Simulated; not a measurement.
# SiNH4S at 6 levels of theory: results, times and hardware

SiNH4S has 7 atoms, and is taken here with a charge of +1 and with spin multiplicity 1. A run at the CCSD(T)/def2-TZVPP level (171 basis functions) took 19 s, on 2 threads of an AMD EPYC 7R43 (Zen 3). Every run below took under a minute.

Neighbour distances include: N–S 1.73 Å, Si–N 1.65 Å, S–H 1.35 Å, Si–H 1.47 Å. Single points, computed with an electronic-structure code. Settings: def2-TZVPP (171 functions). Each run used 2 threads of an AMD EPYC 7R43 (Zen 3).
- PBE-D4: 1.6 s; energy −744.20184 hartree
- r²SCAN-D4: 3.2 s; energy −744.49818 hartree
- B3LYP-D4: 2.1 s; energy −744.63620 hartree
- PBE0-D4: 2.2 s; energy −744.26189 hartree, HOMO–LUMO gap 4.30 eV
- ωB97M-V: 5.5 s; energy −744.51945 hartree
- CCSD(T) (11 frozen orbitals): 19 s; energy −743.56016 hartree, correlation energy −0.54538 hartree

With matching settings and hardware, r²SCAN-D4 took about 2.0 times as long as PBE-D4, ωB97M-V about 3.4 times and CCSD(T) about 12 times.

The CCSD(T) run was launched with `dft run in.yaml --threads 2 --pin off --events-out ev --progress --plain --max-ram 4352MiB`.

Each time is the wall time of a single run on a host shared with other jobs, which makes it rough. The program was a development build of December 2026, and later builds may differ in speed. Unless noted, its times include a search for a lower state from other starts. Results belong to these settings; their convergence is not shown here.
